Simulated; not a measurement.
# What LDA and PBE0 cost for CH8AlN

CH8AlN has 11 atoms, and is taken here as neutral and with spin multiplicity 1. A geometry optimisation at the PBE0/6-31G* level (65 basis functions) needed 34 s, on 1 thread of an Intel Xeon 6975P-C (Granite Rapids).

Neighbour distances at the start: C–N 1.46 Å, Al–H 1.58 to 1.59 Å, N–H 1.02 to 1.04 Å, C–H 1.09 to 1.10 Å. No bond of normal length joins AlH3 and CH5N, which come within 1.87 Å. Geometry optimisation, computed with an electronic-structure code. Settings: 6-31G* (65 functions). PBE0 took 34 s on 1 thread of an Intel Xeon 6975P-C (Granite Rapids). Result: energy −339.84382 hartree, dipole 5.67 D.

Neighbour distances at the start: C–N 1.45 Å, Al–H 1.58 to 1.61 Å, N–H 1.03 to 1.05 Å, C–H 1.10 to 1.11 Å. No bond of normal length joins AlH3 and CH5N, which come within 1.87 Å. Geometry optimisation, computed with an electronic-structure code. Settings: 6-31G* (65 functions). LDA took 24 s on 1 thread of an Arm Neoverse V2. Result: energy −338.13029 hartree, dipole 5.62 D.

The PBE0 run was launched with `dft run input.yaml --threads 1 --pin off --max-ram 2048MiB --backend cpu --events-out ev --progress --plain --runs-dir out`.

Each time is the wall time of a single run on a shared host, where other jobs can slow it. The times of the program are those of a development build of December 2026. Unless noted, its times include a search for a lower state from other starts. Results belong to these settings; their convergence is not shown here.
